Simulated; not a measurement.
# Timings for GaSi2H6I: HF and r²SCAN

GaSi2H6I (SMILES [GaH2][SiH2][SiH2]I) has 10 atoms, and is taken here as neutral and with spin multiplicity 1. A run at the r²SCAN-D4/def2-SVP level (124 basis functions) needed 3.6 s, on 2 threads of an Arm Neoverse V1. Every run below took under ten seconds.

Neighbour distances include: Si–I 2.47 Å, Ga–Si 2.40 Å, Si–Si 2.33 Å, Ga–H 1.61 Å. Single points, run with an electronic-structure code. Each one ran with 2 threads of an Arm Neoverse V1.
- r²SCAN-D4 (def2-SVP, 124 functions; no search from other starts; core potential): 3.6 s; energy −2804.78638 hartree
- HF (STO-3G, 69 functions): 4.5 s; energy −9326.31277 hartree

No cost ratio is given, since the runs differ in settings.

The r²SCAN-D4/def2-SVP run was launched with `dft run input.yaml --threads 2 --pin off --max-ram 4350MiB --events-out events.jsonl --progress --plain --runs-dir runs`.

Each time is the wall time of a single run on a shared host, where other jobs can slow it. The program was a development build of December 2026, and later builds may differ in speed. Unless noted, its times include a search for a lower state from other starts. Results belong to these settings; their convergence is not shown here.
